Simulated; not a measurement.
# What PBE and RPA@PBE cost for Li4Te3

Li4Te3 has 7 atoms, and is taken here with a charge of −1 and with spin multiplicity 2. A run at the RPA@PBE/def2-TZVPD level (245 basis functions) needed 18 s, on 4 threads of an Intel Xeon Platinum 8259CL (Cascade Lake), building on an earlier run. Every run below took under a minute.

Neighbour distances: Te–Te 3.06 Å, Li–Te 2.55 to 2.97 Å, Li–Li 2.65 to 2.82 Å. Single points, run with an electronic-structure code. Settings: unrestricted; no search from other starts. Each one ran with 4 threads of an Intel Xeon Platinum 8259CL (Cascade Lake).

| Method | Basis | Energy (hartree) | Correlation energy (hartree) | Wall time | Notes |
| --- | --- | --- | --- | --- | --- |
| LDA | def2-TZVPD (245 functions) | −832.80993 | – | 3.5 s | core potential; started from an earlier run |
| PBE-D4 | def2-TZVPD (245 functions) | −834.39328 | – | 7.0 s | core potential; started from an earlier run; also forces |
| r²SCAN-D4 | def2-TZVPD (245 functions) | −834.79995 | – | 14 s | core potential; started from an earlier run |
| HF | STO-3G (101 functions) | −19671.18634 | – | 3.4 s |  |
| PBE0-D4 | def2-TZVPD (245 functions) | −834.46522 | – | 18 s | core potential; started from an earlier run |
| PBE-QIDH | def2-TZVPD (245 functions) | −833.98177 | – | 21 s | 12 frozen orbitals; core potential; started from an earlier run |
| MP2 | def2-TZVPD (245 functions) | −832.68562 | −1.54933 | 17 s | 12 frozen orbitals; core potential; started from an earlier run |
| RPA@PBE | def2-TZVPD (245 functions) | −833.18035 | −2.09705 | 18 s | 12 frozen orbitals; core potential; started from an earlier run |

No ratio to PBE-D4/def2-TZVPD is drawn for the higher levels, since the runs differ in settings. ⟨S²⟩ of the unrestricted determinant reaches 0.92, against 0.75 for a pure spin state.

The RPA@PBE/def2-TZVPD run was launched with `dft run in.yaml --threads 4 --pin off --events-out ev --progress --plain --max-ram 4787MiB`.

Times are wall-clock times, each measured once on a host shared with other jobs, which makes it rough. The times of the program are those of a development build of December 2026. Results belong to these settings; their convergence is not shown here.
